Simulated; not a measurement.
# How long does CCSD(T) take for BSi3H8Cl?

BSi3H8Cl (SMILES B[SiH](Cl)[SiH2][SiH3]) has 13 atoms, and is taken here as neutral and with spin multiplicity 1. A run at the CCSD(T)/def2-SVP level (126 basis functions) took 31 s, on 2 threads of an AMD EPYC (Zen 3).

Neighbour distances include: Si–Cl 2.09 Å, Si–Si 2.35 to 2.36 Å, B–Si 1.99 Å, Si–H 1.49 to 1.50 Å. Single points, run with an electronic-structure code. Hardware for each run: 2 threads of an AMD EPYC (Zen 3).

| Method | Basis | Energy (hartree) | Correlation energy (hartree) | Wall time | Notes |
| --- | --- | --- | --- | --- | --- |
| MP2 | def2-TZVPP (311 functions) | −1356.36605 | −0.66135 | 28 s | 21 frozen orbitals |
| CCSD(T) | def2-SVP (126 functions) | −1355.82571 | −0.61502 | 31 s | 21 frozen orbitals |

No ratio is drawn from the two times, since the runs differ in settings.

Another geometry was used too. Neighbour distances include: Si–Cl 2.07 Å, Si–Si 2.32 to 2.36 Å, B–Si 1.93 Å, Si–H 1.46 to 1.48 Å. Single point, computed with an electronic-structure code. Settings: def2-SVP (126 functions); no search from other starts. r²SCAN-D4 took 5.7 s on 2 threads of an AMD EPYC (Zen 3). Result: energy −1357.76685 hartree, HOMO–LUMO gap 3.41 eV.

The CCSD(T)/def2-SVP run was launched with `dft run input.yaml --threads 2 --pin off --max-ram 5220MiB --events-out events.jsonl --progress --plain --runs-dir runs`.

Each time is the wall time of a single run on a host shared with other jobs, which makes it rough. The program was a development build of December 2026, and later builds may differ in speed. Unless noted, its times include a search for a lower state from other starts. The results hold for the settings shown, and need not be converged.
